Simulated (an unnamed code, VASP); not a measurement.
Pt3Bi at 3 levels of theory: results, times and hardware

The system is a crystal of composition Pt3Bi.

Starting cell: 4 atoms, space group Pm-3m, edges of 4.186 Å, angles of 90°, 18.34 Å³ per atom. Relaxations of cell and atoms, computed with VASP 6.6.1. Settings: no spin polarisation. Hardware for each run: 1 MPI rank on an Intel Xeon.

Method        Basis                   k mesh    Relaxed volume (Å³/atom)  Gap (eV)  Wall time
PBE           PAW (Bi_d, Pt), 500 eV  12×12×12  18.20                     none      2.4 min
r²SCAN+rVV10  PAW (Bi_d, Pt), 550 eV  6×6×6     17.59                     none      6.2 min

No ratio is drawn from the two times, since the runs differ in settings. The time of r²SCAN+rVV10 includes a first relaxation with PBE, which took 38 s.

Another cell: 4 atoms, space group Pm-3m, edges of 4.170 Å, angles of 90°, 18.13 Å³ per atom. Single point with forces, stress, DOS, Bader charges, populations and fields on a grid, computed with the unnamed code. Settings: plane waves to 420 eV with PAW; a 3×3×3 k mesh; no spin polarisation. PBE0 result: no gap, pressure −5.9 GPa.

The PBE0 run was launched with:
    dft run input.yaml --threads 2 --pin off --max-ram 5120MiB --backend cpu --events-out ev --progress --plain --runs-dir out

Each time is the wall time of a single run on a shared host, where other jobs can slow it. The 3×3×3 mesh is coarse, and a denser one would cost more. Results belong to these settings; their convergence is not shown here.
